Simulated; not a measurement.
# SO2: results and run times by method

SO2 (SMILES o1os1) has 3 atoms, and is taken here as neutral and with spin multiplicity 1. A run at the CCSD(T)/def2-TZVPP level (104 basis functions) finished in 14 s, on 1 thread of an AMD EPYC (Zen 3). Every run below took under a minute.

Neighbour distances: S–O 1.63 Å, O–O 1.41 Å. Single points, computed with an electronic-structure code. Each run used 1 thread of an AMD EPYC (Zen 3).

| Method | Basis | Energy (hartree) | Wall time | Notes |
| --- | --- | --- | --- | --- |
| r²SCAN-D4 | def2-SVP (46 functions) | −548.08898 | 2.8 s | no search from other starts |
| HF | STO-3G (19 functions) | −540.72449 | 0.56 s |  |

No cost ratio is given, since the runs differ in settings. A busy host probably lengthened the run of r²SCAN-D4/def2-SVP.

Another geometry was used too. Neighbour distances: S–O 1.67 Å, O–O 1.48 Å. Single point, computed with an electronic-structure code. Settings: def2-TZVPP (104 functions). CCSD(T) (7 frozen orbitals) took 14 s on 1 thread of an AMD EPYC (Zen 3). Result: energy −547.81307 hartree, correlation energy −0.69041 hartree.

The CCSD(T)/def2-TZVPP run was launched with `dft run input.yaml --threads 1 --pin off --max-ram 2610MiB --events-out events.jsonl --progress --plain --runs-dir runs`.

Times are wall-clock times, each measured once on a shared host, where other jobs can slow it. The program was a development build of December 2026, and later builds may differ in speed. Unless noted, its times include a search for a lower state from other starts. The results hold for the settings shown, and need not be converged.
